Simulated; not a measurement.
# The cost of calculations on C5H3BrO2S

C5H3BrO2S (SMILES O=Cc1cc(Br)c(O)s1) has 12 atoms, and is taken here as neutral and with spin multiplicity 1. A run at the r²SCAN-D4/def2-SVP level (163 basis functions) finished in 3.3 s, on 4 threads of an Arm Neoverse V1. Every run below took under ten seconds.

Neighbour distances include: C–Br 1.90 Å, C–S 1.72 to 1.75 Å, C–O 1.21 to 1.33 Å, C–C 1.37 to 1.44 Å. Single points, run with an electronic-structure code. Hardware for each run: 4 threads of an Arm Neoverse V1.
- r²SCAN-D4 (def2-SVP, 163 functions; no search from other starts): 3.3 s; energy −3314.21099 hartree
- HF (STO-3G, 65 functions): 0.40 s; energy −3274.25059 hartree

No ratio is drawn from the two times, since the runs differ in settings.

The r²SCAN-D4/def2-SVP run was launched with `dft run input.yaml --threads 4 --pin off --max-ram 7830MiB --events-out events.jsonl --progress --plain --runs-dir runs`.

Times are wall-clock times, each measured once on a shared host, where other jobs can slow it. The times of the program are those of a development build of December 2026. Unless noted, its times include a search for a lower state from other starts. The results hold for the settings shown, and need not be converged.
